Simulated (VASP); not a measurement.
# CmN: results and run times by method

The system is a crystal of composition CmN. A run at the r²SCAN level (2 atoms, 6×6×6 k mesh) needed 94 s in VASP, with 1 MPI rank on an Intel Xeon Platinum 8488C (Sapphire Rapids). Every run below took under five minutes.

Cell: 2 atoms, space group Fm-3m, edges of 3.555 Å, angles of 60°, 15.88 Å³ per atom. Single points, run with VASP 6.6.1. Settings: a 6×6×6 k mesh; no spin polarisation.

| Method | Basis | Gap (eV) | Pressure (GPa) | Wall time | Hardware |
| --- | --- | --- | --- | --- | --- |
| PBE | PAW (Cm, N), 600 eV | none | −22.2 | 24 s | 1 MPI rank, Intel Xeon 6975P-C (Granite Rapids) |
| r²SCAN | PAW (Cm, N), 800 eV | none | −15.6 | 94 s | 1 MPI rank, Intel Xeon Platinum 8488C (Sapphire Rapids) |

No cost ratio is given, since the runs differ in hardware and settings. The time of r²SCAN includes a first step with PBE, which took 17 s.

Each step of the r²SCAN run was launched with `mpirun -np 1 vasp_std > vasp.out`.

Times are wall-clock times, each measured once on a host shared with other jobs, which makes it rough. Results belong to these settings; their convergence is not shown here.
